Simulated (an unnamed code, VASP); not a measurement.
# PbSn2P4: PBEsol and r²SCAN

The system is a crystal of composition PbSn2P4. A relaxation of cell and atoms at the r²SCAN+rVV10 level (7 atoms, 8×8×8 k mesh) took 84 s in the unnamed code, on 4 threads of an Arm Neoverse V2.

Starting cell: 7 atoms, space group R-3m, edges of 11.380 Å, angles of 19.9°, 21.26 Å³ per atom. Relaxation of cell and atoms, computed with the unnamed code. Settings: plane waves to 500 eV with PAW; an 8×8×8 k mesh; no spin polarisation. r²SCAN+rVV10 took 84 s on 4 threads of an Arm Neoverse V2. Result: relaxed volume 21.54 Å³/atom, no gap.

The cell is the same as at the start above. Single point with forces, stress and fields on a grid, run with VASP 6.6.1. Settings: plane waves to 500 eV with PAW (P, Pb_d, Sn_d); a 6×6×6 k mesh; no spin polarisation; PBEsol. Result: no gap, pressure 0.0 GPa.

The r²SCAN+rVV10 run was launched with `dft run input.yaml --threads 4 --pin off --max-ram 4608MiB --backend cpu --events-out ev --progress --plain --runs-dir out`.

Times are wall-clock times, each measured once on a host shared with other jobs, which makes it rough. The unnamed code was a development build of December 2026, and later builds may differ in speed. The results hold for the settings shown, and need not be converged.
